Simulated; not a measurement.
# BSi2H7SO: results and run times by method

BSi2H7SO (SMILES OB(S)[SiH2][SiH3]) has 12 atoms, and is taken here as neutral and with spin multiplicity 1. A run at the CCSD(T)/def2-TZVPP level (286 basis functions) needed 2.0 min, on 4 threads of an Intel Xeon Platinum 8488C (Sapphire Rapids). Every run below took under five minutes.

Neighbour distances include: Si–Si 2.34 Å, B–S 1.82 Å, B–Si 2.02 Å, B–O 1.36 Å. Single points, computed with an electronic-structure code. Hardware for each run: 4 threads of an Intel Xeon Platinum 8488C (Sapphire Rapids).

| Method | Basis | Energy (hartree) | Correlation energy (hartree) | HOMO–LUMO gap (eV) | Dipole (D) | Wall time | Notes |
| --- | --- | --- | --- | --- | --- | --- | --- |
| PBE-D4 | def2-TZVPP (286 functions) | −1081.01197 | – | 4.75 | 1.20 | 2.5 s | also forces |
| r²SCAN-D4 | def2-TZVPP (286 functions) | −1081.47043 | – | 5.20 | 1.12 | 3.7 s | also forces |
| PBE0-D4 | def2-TZVPP (286 functions) | −1081.11071 | – | 6.73 | – | 3.6 s |  |
| ωB97M-V | def2-TZVPP (286 functions) | −1081.48658 | – | 10.65 | 1.15 | 9.5 s | also forces |
| ωB97X-V | def2-TZVPP (286 functions) | −1081.42106 | – | 11.08 | – | 7.0 s |  |
| B2PLYP | def2-TZVPP (286 functions) | −1081.15292 | – | – | – | 5.5 s | 17 frozen orbitals |
| MP2 | def2-QZVPP (534 functions) | −1080.02755 | −0.82836 | – | – | 22 s | 17 frozen orbitals |
| CCSD(T) | def2-TZVPP (286 functions) | −1080.03565 | −0.86998 | – | – | 2.0 min | 17 frozen orbitals |

On like hardware and at like settings, r²SCAN-D4/def2-TZVPP took about 1.5 times as long as PBE-D4/def2-TZVPP, and ωB97M-V/def2-TZVPP about 3.8 times. No ratio to PBE-D4/def2-TZVPP is drawn for the other higher levels, since the runs differ in settings.

The CCSD(T)/def2-TZVPP run was launched with `dft run in.yaml --threads 4 --pin off --events-out ev --progress --plain --max-ram 10444MiB`.

Each time is the wall time of a single run on a host shared with other jobs, which makes it rough. The times of the program are those of a development build of December 2026. Unless noted, its times include a search for a lower state from other starts. Results belong to these settings; their convergence is not shown here.
